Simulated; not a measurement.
# The cost of calculations on CH5GeInO

CH5GeInO has 9 atoms, and is taken here as neutral and with spin multiplicity 1. A run at the r²SCAN-D4/def2-SVP level (111 basis functions) took 2.1 s, on 2 threads of an Intel Xeon at 2.7 GHz. Every run below took under ten seconds.

Neighbour distances include: In–Ge 3.09 Å, In–O 2.27 Å, Ge–O 2.04 Å, C–O 1.40 Å. Single points, run with an electronic-structure code. Hardware for each run: 2 threads of an Intel Xeon at 2.7 GHz.
- r²SCAN-D4 (def2-SVP, 111 functions; no search from other starts; core potential): 2.1 s; energy −2383.13960 hartree
- HF (STO-3G, 60 functions): 1.0 s; energy −7848.71466 hartree

No ratio is drawn from the two times, since the runs differ in settings.

The r²SCAN-D4/def2-SVP run was launched with `dft run input.yaml --threads 2 --pin off --max-ram 4350MiB --events-out events.jsonl --progress --plain --runs-dir runs`.

Times are wall-clock times, each measured once on a shared host, where other jobs can slow it. The times of the program are those of a development build of December 2026. Unless noted, its times include a search for a lower state from other starts. The results hold for the settings shown, and need not be converged.
